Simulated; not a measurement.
C6H18GaN: results and run times by method

C6H18GaN has 26 atoms, and is taken here as neutral and with spin multiplicity 1. A run at the CCSD(T)/def2-TZVPP level took 38 s, on one NVIDIA H100 GPU and 4 threads of an AMD EPYC 7R13 (Zen 3). Every run below took under a minute.

Neighbour distances include: Ga–N 2.18 Å, Ga–C 2.00 Å, C–C 1.53 Å, N–H 1.02 Å. Single points, run with an electronic-structure code. Settings: def2-TZVPP. Each run used one NVIDIA H100 GPU and 4 threads of an AMD EPYC 7R13 (Zen 3).

Method     Energy (hartree)  Dipole (D)  Wall time  Notes
PBE-D4     −2218.52449       3.76        2.6 s      also forces
r²SCAN-D4  −2219.02802       3.83        2.9 s      also forces
B3LYP-D4   −2219.32094       3.80        2.9 s      also forces
PBE0-D4    −2218.61741       3.81        3.1 s      also forces
ωB97M-V    −2218.93412       3.81        5.8 s      also forces
PBE-QIDH   −2218.23105       –           3.5 s
MP2        −2217.05840       –           2.3 s
CCSD(T)    −2217.20233       –           38 s

No ratio to PBE-D4 is drawn for the higher levels, because of different settings or a GPU on a shared host.

Times are wall-clock times, each measured once on a host shared with other jobs, which makes it rough. Other jobs may have used the GPU too. The program was a development build of December 2026, and later builds may differ in speed. Unless noted, its times include a search for a lower state from other starts. Results belong to these settings; their convergence is not shown here.
